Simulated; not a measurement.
How long does RPA@PBE take for Ta5Si3?

Ta5Si3 has 8 atoms, and is taken here with a charge of +1 and with spin multiplicity 1. A run at the RPA@PBE/def2-TZVP level (311 basis functions) took 35 s, on 4 threads of an Arm Neoverse V2, building on an earlier run.

Neighbour distances: Ta–Ta 2.54 to 4.04 Å, Ta–Si 2.52 to 2.67 Å, Si–Si 2.37 to 2.55 Å. Single points, run with an electronic-structure code. Settings: def2-TZVP (311 functions); no search from other starts; core potential; started from an earlier run. Each run used 4 threads of an Arm Neoverse V2.

Method     Energy (hartree)  Correlation energy (hartree)  HOMO–LUMO gap (eV)  Wall time  Notes
LDA        −1149.49187       –                             0.42                6.0 s
PBE-D4     −1153.15200       –                             0.46                11 s
r²SCAN-D4  −1153.41594       –                             0.67                29 s
HSE06-D4   −1152.90938       –                             1.10                19 s
PBE0-D4    −1152.92582       –                             1.81                34 s       also forces
MP2        −1150.78979       −2.58773                      –                   97 s       15 frozen orbitals
RPA@PBE    −1151.18449       −3.14024                      –                   35 s       15 frozen orbitals

No ratio to PBE-D4 is drawn for the higher levels, because of different settings or a start from an earlier run.

The RPA@PBE run was launched with:
    dft run in.yaml --threads 4 --pin off --events-out ev --progress --plain --max-ram 6963MiB

Times are wall-clock times, each measured once on a host shared with other jobs, which makes it rough. The times of the program are those of a development build of December 2026. The results hold for the settings shown, and need not be converged.
